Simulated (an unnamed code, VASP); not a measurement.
# What HSE06 cost for Ca11Mg5O16

The system is a periodic cell of composition Ca11Mg5O16. A run at the HSE06 level (64 atoms, 1×1×1 k mesh) needed 2.9 min in the unnamed code, on 7 threads of an Arm Neoverse V2.

Cell: 64 atoms, space group P1, edges of 9.245 Å, angles of 90°, 12.35 Å³ per atom. Single point with forces, populations and analysis of states, run with the unnamed code. Settings: plane waves to 420 eV with PAW; a 1×1×1 k mesh; no spin polarisation. HSE06 took 2.9 min on 7 threads of an Arm Neoverse V2. Result: gap 5.79 eV, largest force 0.137 eV/Å.

The cell is the same as above. Single point with forces, stress and fields on a grid, run with VASP 6.6.1. Settings: plane waves to 520 eV with PAW (Ca_sv, Mg, O); a 1×1×1 shifted k mesh; no spin polarisation; symmetry off; PBEsol. Result: gap 4.65 eV, pressure 0.4 GPa, largest force 0.063 eV/Å.

Each time is the wall time of a single run on a shared host, where other jobs can slow it. The times of the unnamed code are those of a development build of December 2026. Gaps are read on the k mesh, which can miss the band edges. The results hold for the settings shown, and need not be converged.
